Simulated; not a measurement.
# What PBE and CAM-B3LYP cost for C4H3F3

C4H3F3 (SMILES FC1=CCC1(F)F) has 10 atoms, and is taken here as neutral and with spin multiplicity 3, which need not be its ground state. A run at the CAM-B3LYP-D3(BJ)/def2-mTZVP level (142 basis functions) finished in 4.0 s, on 4 threads of an Arm Neoverse V1.

Neighbour distances: C–F 1.31 to 1.35 Å, C–C 1.33 to 1.55 Å, C–H 1.08 to 1.09 Å. Single point with forces, computed with an electronic-structure code. Settings: def2-mTZVP (142 functions); unrestricted. CAM-B3LYP-D3(BJ) took 4.0 s on 4 threads of an Arm Neoverse V1. Result: energy −453.56203 hartree, dipole 2.95 D.

Neighbour distances: C–F 1.31 to 1.35 Å, C–C 1.33 to 1.55 Å, C–H 1.08 to 1.09 Å. Single point, computed with an electronic-structure code. Settings: cc-pVQZ (475 functions); unrestricted. PBE took 11 s on 4 threads of an Arm Neoverse V2. Result: energy −453.27028 hartree.

The CAM-B3LYP-D3(BJ)/def2-mTZVP run was launched with `dft run in.yaml --threads 4 --pin off --events-out ev --progress --plain --max-ram 10444MiB`.

Each time is the wall time of a single run on a shared host, where other jobs can slow it. The times of the program are those of a development build of December 2026. Unless noted, its times include a search for a lower state from other starts. The results hold for the settings shown, and need not be converged.
